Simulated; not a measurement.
# The cost of calculations on C20H19BO2

C20H19BO2 has 42 atoms, and is taken here with a charge of +1 and with spin multiplicity 2. A run at the PBE-QIDH/def2-TZVP level (827 basis functions) needed 22 s, on one NVIDIA H100 GPU and 2 threads of an AMD EPYC 7R13 (Zen 3), building on an earlier run.

Neighbour distances include: B–O 1.38 Å, C–C 1.37 to 1.54 Å, B–C 1.58 Å, O–H 0.97 Å. Single points, run with an electronic-structure code. Settings: def2-TZVP (827 functions); unrestricted; no search from other starts; density fitting. Each one ran with one NVIDIA H100 GPU and 2 threads of an AMD EPYC 7R13 (Zen 3).

| Method | Energy (hartree) | Wall time | Notes |
| --- | --- | --- | --- |
| PBE-D4 | −947.97544 | 11 s | started from an earlier run |
| PBE0-D4 | −948.04985 | 13 s |  |
| PBE-QIDH | −947.82682 | 22 s | 23 frozen orbitals; started from an earlier run |

No ratio to PBE-D4 is drawn for PBE0-D4 or PBE-QIDH, because of different settings or a start from an earlier run. ⟨S²⟩ of the unrestricted determinant reaches 0.93, against 0.75 for a pure spin state.

The PBE-QIDH run was launched with `dft run in.yaml --threads 2 --pin off --events-out ev --progress --plain --max-ram 20480MiB --backend cuda --devices 0, --max-vram 18GiB`.

Times are wall-clock times, each measured once on a shared host, where other jobs can slow it. Other jobs may have used the GPU too. The program was a development build of December 2026, and later builds may differ in speed. The results hold for the settings shown, and need not be converged.
